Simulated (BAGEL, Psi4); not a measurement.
# CH4SSi: results and run times by method

CH4SSi has 7 atoms, and is taken here with a charge of +1 and with spin multiplicity 2. A run at the M06-2X/def2-TZVP level (129 basis functions) took 20 s in Psi4, on 1 thread of an Intel Xeon Platinum 8581C (Emerald Rapids). Every run below took under a minute.

Neighbour distances: Si–S 2.13 Å, Si–C 1.90 Å, S–H 1.34 Å, C–H 1.09 to 1.10 Å. Single point, run with Psi4 1.11. Settings: def2-TZVP (129 functions); unrestricted; density fitting. M06-2X took 20 s on 1 thread of an Intel Xeon Platinum 8581C (Emerald Rapids). Result: energy −727.85125 hartree.

Neighbour distances: Si–S 2.13 Å, Si–C 1.90 Å, S–H 1.34 Å, C–H 1.09 to 1.10 Å. Single point, run with BAGEL 1.2.2. Settings: 6-311+G** (106 functions); restricted open-shell; density fitting with qzvpp-jkfit. HF took 6.6 s on 1 thread of an Intel Xeon at 2.5 GHz (Skylake/Cascade Lake). Result: energy −726.38384 hartree.

The M06-2X/def2-TZVP run was launched with `python run.py`.

Times are wall-clock times, each measured once on a host shared with other jobs, which makes it rough. Results belong to these settings; their convergence is not shown here.
